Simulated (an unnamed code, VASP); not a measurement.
Timings for Cd6Se6: HSE06 and more

The system is a slab of composition Cd6Se6. A run at the HSE06 level (12 atoms, 4×2×1 k mesh) needed 5.6 min in the unnamed code, on 4 threads of an Intel Xeon at 2.3 GHz.

Starting cell: 12 atoms, edges of 4.340, 7.079 and 22.770 Å, angles of 90°. Relaxation of the atoms, run with the unnamed code. Further output: fields on a grid. Settings: plane waves to 500 eV with PAW (an earlier set); a 6×4×1 k mesh; no spin polarisation. r²SCAN took 3.7 min on 4 threads of an Intel Xeon 6975P-C (Granite Rapids). Result: gap 1.56 eV.

Another structure of this composition: 12 atoms, edges of 4.303, 7.019 and 25.196 Å, angles of 90°. Single point, run with the unnamed code. Settings: plane waves to 420 eV with PAW (an earlier set); a 4×2×1 k mesh; no spin polarisation. HSE06 took 5.6 min on 4 threads of an Intel Xeon at 2.3 GHz. Result: gap 2.04 eV.

Another structure of this composition, at the start: 12 atoms, edges of 4.308, 6.092 and 25.770 Å, angles of 90°. Relaxation of the atoms, run with VASP 6.6.1. Settings: plane waves to 520 eV with PAW (Cd, Se); a 6×5×1 k mesh; no spin polarisation; PBEsol. Result: gap 1.11 eV.

The HSE06 run was launched with:
    dft run input.yaml --threads 4 --pin off --max-ram 6144MiB --backend cpu --events-out ev --progress --plain --runs-dir out

Times are wall-clock times, each measured once on a shared host, where other jobs can slow it. The unnamed code was a development build of December 2026, and later builds may differ in speed. Gaps lie between the cell's highest filled and lowest empty level on the k mesh. Results belong to these settings; their convergence is not shown here.
